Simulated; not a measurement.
# CaCl2 at 10 levels of theory: results, times and hardware

CaCl2 has 3 atoms, and is taken here with a charge of −1 and with spin multiplicity 4, which need not be its ground state. A run at the CCSD(T)/def2-TZVPPD level (138 basis functions) took 9.0 s, on 4 threads of an Arm Neoverse V2, building on an earlier run. Every run below took under a minute.

Neighbour distances: Ca–Cl 2.73 Å. Single points, run with an electronic-structure code. Settings: unrestricted; started from an earlier run. Each run used 4 threads of an Arm Neoverse V2.

| Method | Basis | Energy (hartree) | Correlation energy (hartree) | Wall time | Notes |
| --- | --- | --- | --- | --- | --- |
| BLYP-D4 | def2-TZVPD (128 functions) | −1598.06584 | – | 3.6 s | no search from other starts |
| PBE-D4 | def2-TZVPD (128 functions) | −1597.46609 | – | 3.2 s | no search from other starts |
| r²SCAN-D4 | def2-TZVPD (128 functions) | −1597.96411 | – | 9.0 s | no search from other starts |
| HF | def2-TZVPD (128 functions) | −1595.83883 | – | 2.1 s | no search from other starts |
| B3LYP-D4 | def2-TZVPD (128 functions) | −1598.11178 | – | 4.7 s | no search from other starts |
| PBE0-D4 | def2-TZVPD (128 functions) | −1597.58047 | – | 13 s |  |
| ωB97X-V | def2-TZVPD (128 functions) | −1597.81831 | – | 16 s | no search from other starts |
| MP2 | def2-TZVPD (128 functions) | −1596.40190 | −0.56305 | 1.4 s | 15 frozen orbitals; no search from other starts |
| RPA@PBE | def2-TZVPD (128 functions) | −1596.74907 | −0.95421 | 2.5 s | 15 frozen orbitals; no search from other starts |
| CCSD(T) | def2-TZVPPD (138 functions) | −1596.48215 | −0.64321 | 9.0 s | 15 frozen orbitals; no search from other starts |

No ratio to PBE-D4/def2-TZVPD is drawn for the higher levels, because of different settings or a start from an earlier run. The highest filled level lies above zero in at least one run, where the extra charge is then held only by the finite basis.

The CCSD(T)/def2-TZVPPD run was launched with `dft run in.yaml --threads 4 --pin off --events-out ev --progress --plain --max-ram 3916MiB`.

Times are wall-clock times, each measured once on a host shared with other jobs, which makes it rough. The program was a development build of December 2026, and later builds may differ in speed. Unless noted, its times include a search for a lower state from other starts. Results belong to these settings; their convergence is not shown here.
